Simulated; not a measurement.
Timings for Zr2N2: PBE, PBE0 and more

Zr2N2 has 4 atoms, and is taken here with a charge of +1 and with spin multiplicity 2. A run at the PBE0-D4/def2-TZVP level (142 basis functions) took 3.7 s, on 4 threads of an Arm Neoverse V1, building on an earlier run. Every run below took under ten seconds.

Neighbour distances: Zr–Zr 2.74 Å, Zr–N 1.90 Å. Single points, run with an electronic-structure code. Settings: def2-TZVP (142 functions); unrestricted; no search from other starts; core potential; started from an earlier run. Hardware for each run: 4 threads of an Arm Neoverse V1.

Method     Energy (hartree)  Wall time
PBE-D4     −203.40400        3.0 s
r²SCAN-D4  −203.46886        7.0 s
PBE0-D4    −203.32530        3.7 s

No ratio to PBE-D4 is drawn for r²SCAN-D4 or PBE0-D4, because of a start from an earlier run.

The PBE0-D4 run was launched with:
    dft run in.yaml --threads 4 --pin off --events-out ev --progress --plain --max-ram 3916MiB

Each time is the wall time of a single run on a host shared with other jobs, which makes it rough. The times of the program are those of a development build of December 2026. The results hold for the settings shown, and need not be converged.
